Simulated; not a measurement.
# The cost of calculations on Sb2As

Sb2As has 3 atoms, and is taken here as neutral and with spin multiplicity 2. A run at the PBE0-D4/def2-TZVP level (148 basis functions) finished in 9.5 s, on 4 threads of an Intel Xeon at 2.5 GHz, building on an earlier run. Every run below took under ten seconds.

Neighbour distances: Sb–Sb 2.75 Å, Sb–As 2.55 Å. Single points, computed with an electronic-structure code. Settings: def2-TZVP (148 functions); unrestricted; no search from other starts; core potential; started from an earlier run. Hardware for each run: 4 threads of an Intel Xeon at 2.5 GHz.

| Method | Energy (hartree) | Wall time |
| --- | --- | --- |
| PBE-D4 | −2716.10773 | 6.0 s |
| r²SCAN-D4 | −2716.61811 | 8.0 s |
| PBE0-D4 | −2716.18336 | 9.5 s |

No ratio to PBE-D4 is drawn for r²SCAN-D4 or PBE0-D4, because of a start from an earlier run.

The PBE0-D4 run was launched with `dft run in.yaml --threads 4 --pin off --events-out ev --progress --plain --max-ram 3916MiB`.

Times are wall-clock times, each measured once on a shared host, where other jobs can slow it. The program was a development build of December 2026, and later builds may differ in speed. Results belong to these settings; their convergence is not shown here.
